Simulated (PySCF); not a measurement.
# HoCl4 at 2 levels of theory: results, times and hardware

HoCl4 has 5 atoms, and is taken here with a charge of −1 and with spin multiplicity 1. A run at the r²SCAN level (105 basis functions) took 5.9 s in PySCF, on 2 threads of an Arm Neoverse V1, building on an earlier run. Every run below took under ten seconds.

Neighbour distances: Ho–Cl 2.52 Å. Single points with forces, run with PySCF 2.14.0. Settings: Ho lcecp-1-SVP with ECP56, Cl def2-SVP (105 functions); density fitting; 10 f electrons in the core, outside the multiplicity; started from an earlier run. Each run used 2 threads of an Arm Neoverse V1.

| Method | Energy (hartree) | HOMO–LUMO gap (eV) | Wall time |
| --- | --- | --- | --- |
| BLYP | −1878.29197 | 5.78 | 5.1 s |
| r²SCAN | −1878.26345 | 6.85 | 5.9 s |

No ratio is drawn from the two times, because of a start from an earlier run.

The r²SCAN run was launched with `OMP_NUM_THREADS=2 python run.py`.

Each time is the wall time of a single run on a shared host, where other jobs can slow it. Results belong to these settings; their convergence is not shown here.
